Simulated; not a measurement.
# Ga16Sb16F at 4 levels of theory: results, times and hardware

The system is a supercell of composition Ga16Sb16F with a charge of −1 per cell. A run at the HSE06 level (33 atoms, 1×1×1 shifted k mesh) finished in 46 s, on one NVIDIA H100 GPU and 2 threads of an AMD EPYC 7R13 (Zen 3). Every run below took under a minute.

Cell: 33 atoms, edges of 10.622 Å, angles of 109.5°, 27.96 Å³ per atom. Single points with forces, run with an electronic-structure code. Settings: a 1×1×1 shifted k mesh; no spin polarisation. Each one ran with one NVIDIA H100 GPU and 2 threads of an AMD EPYC 7R13 (Zen 3).

| Method | Basis | Gap (eV) | Largest force (eV/Å) | Wall time |
| --- | --- | --- | --- | --- |
| LDA | PAW (an earlier set), 420 eV | 1.26 | 0.141 | 8.7 s |
| PBEsol | PAW (an earlier set), 420 eV | 1.33 | 0.073 | 11 s |
| r²SCAN | PAW (an earlier set), 500 eV | 1.70 | 0.022 | 14 s |
| HSE06 | PAW (an earlier set), 420 eV | 2.14 | 0.033 | 46 s |

No ratio to LDA is drawn for r²SCAN or HSE06, because of different settings or a GPU on a shared host. The gap is 0.88 eV wider with HSE06 than with LDA. At one k point in this cell, the results of HSE06 may be off.

Times are wall-clock times, each measured once on a host shared with other jobs, which makes it rough. Other jobs may have used the GPU too. The times of the program are those of a development build of December 2026. Gaps lie between the cell's highest filled and lowest empty level on the k mesh. The 1×1×1 mesh is coarse, and a denser one would cost more. Results belong to these settings; their convergence is not shown here.
